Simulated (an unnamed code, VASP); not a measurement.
# Bi2Te3 at 10 levels of theory: results, times and hardware

The system is a crystal of composition Bi2Te3. A run at the G₀W₀@PBE level (5 atoms, 4×4×4 k mesh) needed 64 s in the unnamed code, on one NVIDIA H100 GPU and 2 threads of an AMD EPYC 7R13 (Zen 3).

Cell: 5 atoms, space group R-3m, edges of 10.476 Å, angles of 24.2°, 33.87 Å³ per atom. Single points, computed with the unnamed code. Settings: no spin polarisation.

| Method | Basis | k mesh | Gap (eV) | Pressure (GPa) | Largest force (eV/Å) | Wall time | Hardware | Notes |
| --- | --- | --- | --- | --- | --- | --- | --- | --- |
| PBE | PAW, 420 eV | 4×4×4 | 0.30 | 1.9 | 0.064 | 3.8 s | 2 threads, Intel Xeon Platinum 8488C (Sapphire Rapids) | also forces and stress |
| r²SCAN | PAW, 500 eV | 6×6×6 | 0.52 | 1.3 | 0.288 | 29 s | 1 thread, Arm Neoverse V2 | also forces and stress |
| HF | PAW, 420 eV | 4×4×4 | 4.71 | 4.7 | 1.245 | 2.0 min | 2 threads, Arm Neoverse V2 | also forces and stress |
| HSE06 | PAW, 420 eV | 6×6×6 | 0.64 | 0.3 | 0.357 | 3.2 min | 1 × NVIDIA H100 + 2 threads, AMD EPYC 7R13 (Zen 3) | also forces, stress and bands on a path |
| PBE0 | PAW, 420 eV | 4×4×4 | 1.16 | 0.3 | 0.452 | 2.1 min | 2 threads, Arm Neoverse V1 | also forces and stress |
| G₀W₀@HSE06 | PAW, 420 eV | 4×4×4 | 0.59 | – | – | 1.8 min | 1 × NVIDIA H100 + 2 threads, AMD EPYC 7R13 (Zen 3) | 384 empty bands; screening to 100 eV; contour deformation |
| G₀W₀@PBE | PAW, 420 eV | 4×4×4 | 0.51 | – | – | 64 s | 1 × NVIDIA H100 + 2 threads, AMD EPYC 7R13 (Zen 3) | 852 empty bands; screening to 170 eV; contour deformation |

No ratio to PBE is drawn for the higher levels, since the runs differ in hardware or settings. The gap is 0.86 eV wider with PBE0 than with PBE. The 0.59 eV of G₀W₀@HSE06 is a quasiparticle gap; its starting point has 0.64 eV.

The cell is the same as above. Single points, run with VASP 6.6.1. Settings: no spin polarisation.

| Method | Basis | k mesh | Gap (eV) | Pressure (GPa) | Largest force (eV/Å) | Hardware | Notes |
| --- | --- | --- | --- | --- | --- | --- | --- |
| PBEsol | PAW (Bi_d, Te), 520 eV | 8×8×8 | 0.23 | −0.6 | 0.102 | 2 MPI ranks, Intel Xeon Platinum 8488C (Sapphire Rapids) | also forces, stress and bands on a path |
| r²SCAN | PAW (Bi_d, Te), 520 eV | 8×8×8 | 0.51 | 1.3 | 0.273 | 2 MPI ranks, Intel Xeon Platinum 8488C (Sapphire Rapids) | also forces, stress and bands on a path |
| r²SCANh | PAW (Bi_d, Te), 520 eV | 4×4×4 | 0.80 | 0.7 | 0.428 | 4 MPI ranks, Intel Xeon Platinum 8259CL (Cascade Lake) | PRECFOCK = Fast; also forces, stress and fields on a grid |
| G₀W₀@PBEsol | PAW (Bi_d_GW, Te_GW), 500 eV | 4×4×4 | 0.45 | – | – | 1 MPI rank, Intel Xeon | 106 bands; screening to 80 eV; PRECFOCK = Fast |

From PBEsol to r²SCAN the gap goes from 0.23 to 0.51 eV. The 0.45 eV of G₀W₀@PBEsol is a quasiparticle gap; its starting point has 0.24 eV. r²SCANh includes a first step with PBE.

The starting cell is the same as above. Relaxations of cell and atoms, run with the unnamed code. Settings: a 7×7×7 k mesh; no spin polarisation.

| Method | Basis | Relaxed volume (Å³/atom) | Gap (eV) | Wall time | Hardware |
| --- | --- | --- | --- | --- | --- |
| PBE | PAW, 420 eV | 36.50 | 0.50 | 3.1 min | 2 threads, Intel Xeon at 2.5 GHz (Skylake/Cascade Lake) |
| r²SCAN | PAW, 500 eV | 36.34 | 0.86 | 1.9 min | 2 threads, Intel Xeon Platinum 8488C (Sapphire Rapids) |

No cost ratio is given, since the runs differ in hardware and settings.

The r²SCAN (unnamed code, relaxation) run was launched with `dft run input.yaml --threads 2 --pin off --max-ram 5632MiB --backend cpu --events-out ev --progress --plain --runs-dir out`.

Each time is the wall time of a single run on a shared host, where other jobs can slow it. Other jobs may have used the GPU too. The times of the unnamed code are those of a development build of December 2026. Gaps are read on the k mesh, which can miss the band edges. The results hold for the settings shown, and need not be converged.
